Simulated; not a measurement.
# The cost of calculations on C6H8N2

C6H8N2 (SMILES N#CC=C(N)C1CC1) has 16 atoms, and is taken here as neutral and with spin multiplicity 1. A run at the CCSD(T)/def2-SVP level (152 basis functions) finished in 1.9 min, on 2 threads of an Intel Xeon at 2.5 GHz (Skylake/Cascade Lake).

Neighbour distances: C–N 1.18 to 1.37 Å, C–C 1.38 to 1.52 Å, N–H 1.02 Å, C–H 1.10 Å. Single points, run with an electronic-structure code. Each run used 2 threads of an Intel Xeon at 2.5 GHz (Skylake/Cascade Lake).
- MP2 (def2-TZVPP, 360 functions; 8 frozen orbitals): 49 s; energy −342.20771 hartree, correlation energy −1.36941 hartree
- CCSD(T) (def2-SVP, 152 functions; 8 frozen orbitals): 1.9 min; energy −341.68339 hartree, correlation energy −1.22504 hartree

No cost ratio is given, since the runs differ in settings.

Another geometry was used too. Neighbour distances: C–N 1.15 to 1.36 Å, C–C 1.35 to 1.50 Å, N–H 1.00 to 1.01 Å, C–H 1.08 to 1.09 Å. Single point, run with an electronic-structure code. Settings: def2-SVP (152 functions); no search from other starts. r²SCAN-D4 took 6.9 s on 2 threads of an Intel Xeon at 2.5 GHz (Skylake/Cascade Lake). Result: energy −342.45157 hartree, HOMO–LUMO gap 4.29 eV.

The CCSD(T)/def2-SVP run was launched with `dft run input.yaml --threads 2 --pin off --max-ram 5220MiB --events-out events.jsonl --progress --plain --runs-dir runs`.

Times are wall-clock times, each measured once on a shared host, where other jobs can slow it. The times of the program are those of a development build of December 2026. Unless noted, its times include a search for a lower state from other starts. Results belong to these settings; their convergence is not shown here.
